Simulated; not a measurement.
# The cost of calculations on Ga22Al42N64

The system is a supercell of composition Ga22Al42N64. A run at the HSE06 level (128 atoms, 1×1×1 k mesh) took 61 s, on 16 threads of an Intel Xeon 6975P-C (Granite Rapids).

Cell: 128 atoms, edges of 12.556, 12.556 and 10.104 Å, angles of 90°, 90° and 120°, 10.78 Å³ per atom. Single point with forces and field gradients, run with an electronic-structure code. Settings: plane waves to 420 eV with PAW; a 1×1×1 k mesh; no spin polarisation. HSE06 took 61 s on 16 threads of an Intel Xeon 6975P-C (Granite Rapids). Result: gap 4.63 eV, largest force 0.129 eV/Å.

Starting cell: 128 atoms, edges of 12.556, 12.556 and 10.104 Å, angles of 90°, 90° and 120°, 10.78 Å³ per atom. Its atoms' positions may differ from those above. Relaxation of the atoms, computed with an electronic-structure code. Further output: field gradients. Settings: plane waves to 420 eV with PAW; a 1×1×1 k mesh; no spin polarisation. PBE took 29 s on 8 threads of an Intel Xeon 6975P-C (Granite Rapids). Result: gap 3.28 eV.

The HSE06 run was launched with `dft run input.yaml --threads 16 --pin off --max-ram 45056MiB --backend cpu --events-out ev --progress --plain --runs-dir out`.

Each time is the wall time of a single run on a shared host, where other jobs can slow it. The times of the program are those of a development build of December 2026. Gaps lie between the cell's highest filled and lowest empty level on the k mesh. The results hold for the settings shown, and need not be converged.
